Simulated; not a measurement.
# What PBE and CCSDT(Q) cost for GaAsH2

GaAsH2 has 4 atoms, and is taken here as neutral and with spin multiplicity 3, which need not be its ground state. A run at the CCSDT(Q)/cc-pVDZ level (64 basis functions) needed 31 s, on 1 thread of an Arm Neoverse V2.

Neighbour distances: Ga–As 2.56 Å, As–H 1.53 Å. Single points, run with an electronic-structure code. Settings: cc-pVDZ (64 functions). Hardware for each run: 1 thread of an Arm Neoverse V2.

| Method | Energy (hartree) | Correlation energy (hartree) | Dipole (D) | Wall time | Notes |
| --- | --- | --- | --- | --- | --- |
| LDA | −4155.45162 | – | – | 2.7 s | unrestricted |
| PBE | −4161.16490 | – | – | 5.0 s | unrestricted |
| r²SCAN | −4161.76982 | – | 0.96 | 15 s | unrestricted; also forces |
| HF | −4158.49851 | – | – | 3.7 s | unrestricted |
| B3LYP | −4161.89061 | – | – | 8.5 s | unrestricted |
| BHLYP | −4161.75294 | – | – | 4.0 s | unrestricted |
| PBE0 | −4161.27059 | – | 0.97 | 6.0 s | unrestricted; also forces |
| B2PLYP | −4160.95189 | – | – | 5.5 s | 28 frozen orbitals; unrestricted |
| MP2 | −4193.11636 | −0.17708 | – | 4.3 s | 18 frozen orbitals; unrestricted; scalar-relativistic |
| RPA@PBE | −4158.75795 | −0.29552 | – | 8.0 s | 28 frozen orbitals; unrestricted |
| CCSD(T) | −4158.67886 | −0.18035 | – | 17 s | 28 frozen orbitals; unrestricted; also forces |
| CCSDT | −4158.67952 | −0.18796 | – | 81 s | 28 frozen orbitals; restricted open-shell; no search from other starts; also forces |
| CCSDT(Q) | −4158.68024 | −0.18172 | – | 31 s | 28 frozen orbitals; unrestricted |

No ratio to PBE is drawn for the higher levels, because of different settings or searches for a lower state. CCSDT(Q) lies 1.38 millihartree below CCSD(T).

The CCSDT(Q) run was launched with `dft run in.yaml --threads 1 --pin off --events-out ev --progress --plain --max-ram 2393MiB`.

Times are wall-clock times, each measured once on a host shared with other jobs, which makes it rough. The program was a development build of December 2026, and later builds may differ in speed. Unless noted, its times include a search for a lower state from other starts. Results belong to these settings; their convergence is not shown here.
